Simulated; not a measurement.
# Timings for Sb3H3: PBE, PBE0 and more

Sb3H3 has 6 atoms, and is taken here as neutral and with spin multiplicity 3, which need not be its ground state. A run at the PBE0-D4/def2-TZVP level (168 basis functions) needed 22 s, on 4 threads of an Intel Xeon at 2.5 GHz. Every run below took under a minute.

Neighbour distances: Sb–Sb 2.89 Å, Sb–H 1.73 Å. Single points, run with an electronic-structure code. Settings: def2-TZVP (168 functions); unrestricted; no search from other starts; core potential. Hardware for each run: 4 threads of an Intel Xeon at 2.5 GHz.

| Method | Energy (hartree) | Wall time | Notes |
| --- | --- | --- | --- |
| PBE-D4 | −722.49853 | 10 s | started from an earlier run |
| r²SCAN-D4 | −722.78722 | 23 s | started from an earlier run |
| PBE0-D4 | −722.52827 | 22 s |  |

No ratio to PBE-D4 is drawn for r²SCAN-D4 or PBE0-D4, because of different settings or a start from an earlier run.

The PBE0-D4 run was launched with `dft run in.yaml --threads 4 --pin off --events-out ev --progress --plain --max-ram 3916MiB`.

Times are wall-clock times, each measured once on a host shared with other jobs, which makes it rough. The program was a development build of December 2026, and later builds may differ in speed. Results belong to these settings; their convergence is not shown here.
